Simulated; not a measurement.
# How long does CCSD(T) take for CH2BS?

CH2BS (SMILES [CH+]=BS) has 5 atoms, and is taken here with a charge of +1 and with spin multiplicity 1. A run at the CCSD(T)/def2-TZVPP level (132 basis functions) needed 8.0 s, on 2 threads of an Arm Neoverse V1. Every run below took under a minute.

Neighbour distances: B–S 1.69 Å, B–C 1.39 Å, S–H 1.36 Å, C–H 1.08 Å. Single points, run with an electronic-structure code. Settings: def2-TZVPP (132 functions). Each one ran with 2 threads of an Arm Neoverse V1.
- PBE-D4: 1.6 s; energy −461.68348 hartree
- r²SCAN-D4: 3.0 s; energy −461.87220 hartree
- B3LYP-D4: 1.6 s; energy −461.97303 hartree
- PBE0-D4: 1.6 s; energy −461.71565 hartree, HOMO–LUMO gap 2.42 eV
- ωB97M-V: 10 s; energy −461.89132 hartree
- CCSD(T) (7 frozen orbitals): 8.0 s; energy −461.31293 hartree, correlation energy −0.43682 hartree

At the same numerical settings on the same kind of machine, r²SCAN-D4 took about 1.9 times as long as PBE-D4, ωB97M-V about 6.3 times and CCSD(T) about 5.0 times.

The CCSD(T) run was launched with `dft run in.yaml --threads 2 --pin off --events-out ev --progress --plain --max-ram 4352MiB`.

Times are wall-clock times, each measured once on a host shared with other jobs, which makes it rough. The program was a development build of December 2026, and later builds may differ in speed. Unless noted, its times include a search for a lower state from other starts. The results hold for the settings shown, and need not be converged.
